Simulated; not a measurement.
# The cost of calculations on CH4Al2N

CH4Al2N has 8 atoms, and is taken here as neutral and with spin multiplicity 2. A run at the r²SCAN-D4/def2-SVP level (84 basis functions) needed 3.9 s, on 2 threads of an Arm Neoverse V1. Every run below took under ten seconds.

Neighbour distances include: Al–Al 2.69 Å, Al–N 1.88 Å, Al–C 2.12 Å, C–N 1.24 Å. Single points, run with an electronic-structure code. Settings: unrestricted. Each run used 2 threads of an Arm Neoverse V1.

| Method | Basis | Energy (hartree) | Wall time | Notes |
| --- | --- | --- | --- | --- |
| r²SCAN-D4 | def2-SVP (84 functions) | −579.72843 | 3.9 s | no search from other starts |
| HF | STO-3G (32 functions) | −571.40898 | 0.32 s |  |

No ratio is drawn from the two times, since the runs differ in settings. ⟨S²⟩ of the unrestricted determinant reaches 0.96, against 0.75 for a pure spin state.

The r²SCAN-D4/def2-SVP run was launched with `dft run input.yaml --threads 2 --pin off --max-ram 4350MiB --events-out events.jsonl --progress --plain --runs-dir runs`.

Times are wall-clock times, each measured once on a host shared with other jobs, which makes it rough. The program was a development build of December 2026, and later builds may differ in speed. Unless noted, its times include a search for a lower state from other starts. Results belong to these settings; their convergence is not shown here.
